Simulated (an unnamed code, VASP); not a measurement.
# How long does r²SCAN take for MgMn?

The system is a crystal of composition MgMn. A relaxation of cell and atoms at the r²SCAN level (2 atoms, 12×12×12 k mesh) finished in 1.7 min in the unnamed code, on 1 thread of an Intel Xeon at 2.5 GHz (Skylake/Cascade Lake).

Starting cell: 2 atoms, space group Pm-3m, edges of 3.293 Å, angles of 90°, 17.85 Å³ per atom. Relaxation of cell and atoms, computed with the unnamed code. Further output: populations. Settings: plane waves to 500 eV with PAW; a 12×12×12 k mesh; spin-polarised. r²SCAN took 1.7 min on 1 thread of an Intel Xeon at 2.5 GHz (Skylake/Cascade Lake). Result: relaxed volume 18.19 Å³/atom, no gap, net moment 3.93 μB.

Starting cell: 2 atoms, space group Pm-3m, edges of 3.064 Å, angles of 90°, 14.38 Å³ per atom. Relaxation of cell and atoms, run with VASP 6.6.1. Further output: populations. Settings: plane waves to 600 eV with PAW (Mg, Mn_pv); a 14×14×14 k mesh; spin-polarised; PBEsol. Result: relaxed volume 16.14 Å³/atom, no gap, net moment 3.25 μB.

The r²SCAN run was launched with `dft run input.yaml --threads 1 --pin off --max-ram 2560MiB --backend cpu --events-out ev --progress --plain --runs-dir out`.

Each time is the wall time of a single run on a shared host, where other jobs can slow it. The unnamed code was a development build of December 2026, and later builds may differ in speed. With spin, its times can include a search for a lower state. Some runs may not have reached the lowest state. The results hold for the settings shown, and need not be converged.
